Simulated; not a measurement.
# Timings for InO2: PBE, CCSD(T) and more

InO2 has 3 atoms, and is taken here with a charge of +1 and with spin multiplicity 5, which need not be its ground state. A run at the CCSD(T)/def2-TZVPP level (112 basis functions) took 43 s, on one NVIDIA H100 GPU and 2 threads of an AMD EPYC 7R13 (Zen 3).

Neighbour distances: In–O 2.05 Å. Single points, run with an electronic-structure code. Settings: core potential.

| Method | Basis | Energy (hartree) | Correlation energy (hartree) | Wall time | Hardware | Notes |
| --- | --- | --- | --- | --- | --- | --- |
| PBE | def2-SVP (54 functions) | −339.76660 | – | 20 s | 1 thread, Arm Neoverse V1 | unrestricted |
| r²SCAN | def2-SVP (54 functions) | −339.91449 | – | 52 s | 1 thread, Arm Neoverse V1 | unrestricted |
| HF | def2-SVP (54 functions) | −338.37996 | – | 6.0 s | 1 thread, Arm Neoverse V1 | unrestricted |
| B3LYP | def2-SVP (54 functions) | −339.97082 | – | 14 s | 1 thread, Arm Neoverse V1 | unrestricted |
| HSE06 | def2-SVP (54 functions) | −339.73937 | – | 16 s | 1 thread, Arm Neoverse V1 | unrestricted |
| PBE0 | def2-SVP (54 functions) | −339.74606 | – | 14 s | 1 thread, Arm Neoverse V1 | unrestricted |
| B2PLYP | def2-SVP (54 functions) | −339.49098 | – | 44 s | 1 thread, Arm Neoverse V1 | 11 frozen orbitals; unrestricted |
| RPA@PBE | def2-SVP (54 functions) | −338.86872 | −0.60365 | 23 s | 1 thread, Arm Neoverse V1 | 11 frozen orbitals; unrestricted |
| CCSD(T) | def2-SVP (54 functions) | −338.68501 | −0.32561 | 1.8 min | 1 thread, Arm Neoverse V1 | 11 frozen orbitals; restricted open-shell |
| CCSD(T) | def2-TZVPP (112 functions) | −338.98247 | −0.41883 | 43 s | 1 × NVIDIA H100 + 2 threads, AMD EPYC 7R13 (Zen 3) | 11 frozen orbitals; restricted open-shell |

No ratio to PBE/def2-SVP is drawn for the higher levels, because of different hardware or settings or searches for a lower state. The T1 diagnostic reaches 0.051, so coupled cluster is less dependable here than usual.

The CCSD(T)/def2-TZVPP run was launched with `dft run in.yaml --threads 2 --pin off --events-out ev --progress --plain --max-ram 24576MiB --backend cuda --devices 0, --max-vram 18GiB`.

Each time is the wall time of a single run on a shared host, where other jobs can slow it. Other jobs may have used the GPU too. The program was a development build of December 2026, and later builds may differ in speed. Unless noted, its times include a search for a lower state from other starts. The results hold for the settings shown, and need not be converged.
